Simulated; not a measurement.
What HF and r²SCAN cost for BN2H6

BN2H6 (SMILES [BH3-][NH+]=[NH2+]) has 9 atoms, and is taken here with a charge of +1 and with spin multiplicity 1. A run at the r²SCAN-D4/def2-SVP level (72 basis functions) took 1.4 s, on 1 thread of an Arm Neoverse V2. Every run below took under ten seconds.

Neighbour distances: N–N 1.32 Å, B–N 1.40 Å, N–H 1.01 to 1.02 Å, B–H 1.17 to 1.20 Å. Single points, run with an electronic-structure code. Hardware for each run: 1 thread of an Arm Neoverse V2.

Method     Basis                    Energy (hartree)  Wall time  Notes
r²SCAN-D4  def2-SVP (72 functions)  −137.41378        1.4 s      no search from other starts
HF         STO-3G (21 functions)    −134.96947        0.08 s

No cost ratio is given, since the runs differ in settings.

The r²SCAN-D4/def2-SVP run was launched with:
    dft run input.yaml --threads 1 --pin off --max-ram 2610MiB --events-out events.jsonl --progress --plain --runs-dir runs

Times are wall-clock times, each measured once on a host shared with other jobs, which makes it rough. The program was a development build of December 2026, and later builds may differ in speed. Unless noted, its times include a search for a lower state from other starts. The results hold for the settings shown, and need not be converged.
